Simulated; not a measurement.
# How long does CCSD(T) take for IrO2?

IrO2 has 3 atoms, and is taken here as neutral and with spin multiplicity 4, which need not be its ground state. A run at the CCSD(T)/def2-TZVPP level (118 basis functions) finished in 12 s, on 4 threads of an Arm Neoverse V2, building on an earlier run. Every run below took under a minute.

Neighbour distances: Ir–O 1.71 Å. Single points, run with an electronic-structure code. Settings: unrestricted; no search from other starts; core potential; started from an earlier run. Hardware for each run: 4 threads of an Arm Neoverse V2.

| Method | Basis | Energy (hartree) | Correlation energy (hartree) | Wall time | Notes |
| --- | --- | --- | --- | --- | --- |
| PBE-D4 | def2-TZVP (102 functions) | −254.70035 | – | 0.85 s |  |
| revPBE-D4 | def2-TZVP (102 functions) | −254.84901 | – | 0.90 s |  |
| r²SCAN-D4 | def2-TZVP (102 functions) | −254.77063 | – | 2.2 s |  |
| HF | def2-TZVP (102 functions) | −253.12725 | – | 1.1 s |  |
| HSE06-D4 | def2-TZVP (102 functions) | −254.59493 | – | 1.3 s |  |
| r²SCAN0-D4 | def2-TZVP (102 functions) | −254.64854 | – | 2.4 s |  |
| r²SCANh-D4 | def2-TZVP (102 functions) | −254.72104 | – | 2.3 s |  |
| MP2 | def2-TZVP (102 functions) | −254.01612 | −0.88886 | 0.85 s | 2 frozen orbitals |
| RPA@PBE | def2-TZVP (102 functions) | −254.36749 | −1.31816 | 1.6 s | 2 frozen orbitals |
| CCSD(T) | def2-TZVPP (118 functions) | −254.20185 | −1.06537 | 12 s | 2 frozen orbitals |

No ratio to PBE-D4/def2-TZVP is drawn for the higher levels, because of different settings or a start from an earlier run. The T1 diagnostic reaches 0.069, so coupled cluster is less dependable here than usual.

The CCSD(T)/def2-TZVPP run was launched with `dft run in.yaml --threads 4 --pin off --events-out ev --progress --plain --max-ram 3916MiB`.

Times are wall-clock times, each measured once on a shared host, where other jobs can slow it. The times of the program are those of a development build of December 2026. The results hold for the settings shown, and need not be converged.
